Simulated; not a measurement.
# How long does r²SCAN take for Ta4AlC3?

The system is a crystal of composition Ta4AlC3. A relaxation of cell and atoms at the r²SCAN level (16 atoms, 12×12×2 k mesh) finished in 8.0 min, on 1 thread of an Arm Neoverse V1.

Starting cell: 16 atoms, space group P6_3/mmc, edges of 3.129, 3.129 and 24.147 Å, angles of 90°, 90° and 120°, 12.80 Å³ per atom. Relaxations of cell and atoms, run with an electronic-structure code. Settings: a 12×12×2 k mesh; no spin polarisation.

| Method | Basis | Relaxed volume (Å³/atom) | Gap (eV) | Wall time | Hardware |
| --- | --- | --- | --- | --- | --- |
| PBE | PAW, 420 eV | 12.92 | none | 3.3 min | 1 thread, Arm Neoverse V2 |
| r²SCAN | PAW, 500 eV | 12.78 | none | 8.0 min | 1 thread, Arm Neoverse V1 |

No ratio is drawn from the two times, since the runs differ in hardware and settings.

The r²SCAN run was launched with `dft run input.yaml --threads 1 --pin off --max-ram 2560MiB --backend cpu --events-out ev --progress --plain --runs-dir out`.

Each time is the wall time of a single run on a host shared with other jobs, which makes it rough. The times of the program are those of a development build of December 2026. Results belong to these settings; their convergence is not shown here.
